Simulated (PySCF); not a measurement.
Timings for C5H13NOSi: PBE and PBE0

C5H13NOSi (SMILES COCC1CN[SiH2]C1) has 21 atoms, and is taken here as neutral and with spin multiplicity 1. An NMR calculation at the PBE0/pcSseg-1 level (208 basis functions) needed 2.1 min in PySCF, on 1 thread of an AMD EPYC.

Neighbour distances include: Si–N 1.74 Å, Si–C 1.89 Å, C–O 1.39 to 1.40 Å, C–N 1.45 Å. NMR calculations, computed with PySCF 2.14.0 (with in-house routines). Settings: pcSseg-1 (208 functions); density fitting. Each run used 1 thread of an AMD EPYC.

Method  Mean C shielding (ppm)  Mean H shielding (ppm)  HOMO–LUMO gap (eV)  Wall time  Notes
PBE     130.4                   28.32                   5.07                2.2 min
PBE0    137.3                   28.54                   7.31                2.1 min    also field gradients and fields on a grid

No cost ratio is given, since the runs differ in settings.

Times are wall-clock times, each measured once on a host shared with other jobs, which makes it rough. The results hold for the settings shown, and need not be converged.
